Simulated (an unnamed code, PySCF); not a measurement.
# The cost of calculations on C4H9BN2

C4H9BN2 (SMILES C=CC1CNBN1) has 16 atoms, and is taken here as neutral and with spin multiplicity 1. A run at the CCSD(T)/def2-SVP level (143 basis functions) took 29 s in the unnamed code, on 4 threads of an Arm Neoverse V1.

Neighbour distances include: C–N 1.45 Å, C–C 1.32 to 1.55 Å, B–N 1.40 Å, N–H 1.00 Å. NMR calculations, computed with PySCF 2.14.0 (with in-house routines). Settings: density fitting. Hardware for each run: 1 thread of an Arm Neoverse V2.

| Method | Basis | Mean C shielding (ppm) | Mean H shielding (ppm) | HOMO–LUMO gap (eV) | Notes |
| --- | --- | --- | --- | --- | --- |
| BLYP | MINI (44 functions) | 132.5 | 26.32 | 3.55 | continuum solvent, dichloromethane |
| PW91 | 3-21G (81 functions) | 120.6 | 28.98 | 3.93 | also field gradients and a triplet excitation |
| PBE0 | pcSseg-1 (164 functions) | 88.9 | 27.60 | 6.34 | also field gradients and fields on a grid |

No ratio to BLYP/MINI is drawn for PBE0/pcSseg-1, since the runs differ in settings.

Another geometry was used too. Neighbour distances include: C–N 1.45 to 1.46 Å, C–C 1.33 to 1.55 Å, B–N 1.42 Å, N–H 1.01 Å. Single points, computed with the unnamed code. Each one ran with 4 threads of an Arm Neoverse V1.

| Method | Basis | Energy (hartree) | Correlation energy (hartree) | Wall time | Notes |
| --- | --- | --- | --- | --- | --- |
| MP2 | def2-TZVPP (343 functions) | −291.62125 | −1.17065 | 9.0 s | 7 frozen orbitals |
| CCSD(T) | def2-SVP (143 functions) | −291.18516 | −1.05670 | 29 s | 7 frozen orbitals |

No cost ratio is given, since the runs differ in settings.

Neighbour distances include: C–N 1.45 Å, C–C 1.32 to 1.55 Å, B–N 1.40 Å, N–H 1.00 Å. Single point, computed with the unnamed code. Settings: def2-SVP (143 functions); no search from other starts. r²SCAN-D4 took 2.1 s on 4 threads of an Arm Neoverse V1. Result: energy −291.84618 hartree.

The CCSD(T)/def2-SVP run was launched with `dft run input.yaml --threads 4 --pin off --max-ram 7830MiB --events-out events.jsonl --progress --plain --runs-dir runs`.

Times are wall-clock times, each measured once on a host shared with other jobs, which makes it rough. The times of the unnamed code are those of a development build of December 2026. Unless noted, its times include a search for a lower state from other starts. Results belong to these settings; their convergence is not shown here.
